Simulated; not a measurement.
# Timings for RbMoPO5Cl: LDA, r²SCAN and more

The system is a crystal of composition RbMoPO5Cl. A run at the r²SCAN level (18 atoms, 4×4×3 k mesh) finished in 30 s, on 8 threads of an Arm Neoverse V2. Every run below took under five minutes.

Cell: 18 atoms, space group P4/nmm, edges of 6.574, 6.574 and 7.638 Å, angles of 90°, 18.34 Å³ per atom. Single points with forces, stress and field gradients, computed with an electronic-structure code. Settings: a 4×4×3 k mesh; spin-polarised. Each one ran with 8 threads of an Arm Neoverse V2.
- LDA+U (plane waves to 420 eV with PAW (an earlier set); U = 4.4 eV on Mo; also populations): 4.6 min; gap 1.82 eV, pressure −5.4 GPa, largest force 0.339 eV/Å, net moment 2.00 μB
- PBEsol (plane waves to 500 eV with PAW with unfrozen cores): 2.4 min; gap 0.53 eV, pressure −2.8 GPa, largest force 0.229 eV/Å, net moment 2.00 μB
- r²SCAN (plane waves to 500 eV with PAW (an earlier set); also populations): 30 s; gap 1.09 eV, pressure −3.3 GPa, largest force 0.415 eV/Å, net moment 2.00 μB

No ratio to LDA+U is drawn for r²SCAN, since the runs differ in settings.

The r²SCAN run was launched with `dft run input.yaml --threads 8 --pin off --max-ram 18432MiB --backend cpu --events-out ev --progress --plain --runs-dir out`.

Each time is the wall time of a single run on a shared host, where other jobs can slow it. The times of the program are those of a development build of December 2026. With spin, its times can include a search for a lower state. Gaps are read on the k mesh, which can miss the band edges. Results belong to these settings; their convergence is not shown here.
